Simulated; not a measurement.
# How long does r²SCAN take for BSiPF3?

BSiPF3 (SMILES F[B-](F)(F)[P+]#[Si]) has 6 atoms, and is taken here as neutral and with spin multiplicity 2. A run at the r²SCAN-D4/def2-SVP level (92 basis functions) took 4.8 s, on 2 threads of an Arm Neoverse V2. Every run below took under ten seconds.

Neighbour distances: Si–P 2.14 Å, B–P 2.19 Å, B–F 1.34 to 1.36 Å. Single points, run with an electronic-structure code. Settings: unrestricted. Each run used 2 threads of an Arm Neoverse V2.

| Method | Basis | Energy (hartree) | Wall time | Notes |
| --- | --- | --- | --- | --- |
| r²SCAN-D4 | def2-SVP (92 functions) | −954.66335 | 4.8 s | no search from other starts |
| HF | STO-3G (38 functions) | −941.04244 | 1.8 s |  |

No cost ratio is given, since the runs differ in settings. ⟨S²⟩ of the unrestricted determinant reaches 1.57, against 0.75 for a pure spin state.

The r²SCAN-D4/def2-SVP run was launched with `dft run input.yaml --threads 2 --pin off --max-ram 4350MiB --events-out events.jsonl --progress --plain --runs-dir runs`.

Each time is the wall time of a single run on a shared host, where other jobs can slow it. The program was a development build of December 2026, and later builds may differ in speed. Unless noted, its times include a search for a lower state from other starts. The results hold for the settings shown, and need not be converged.
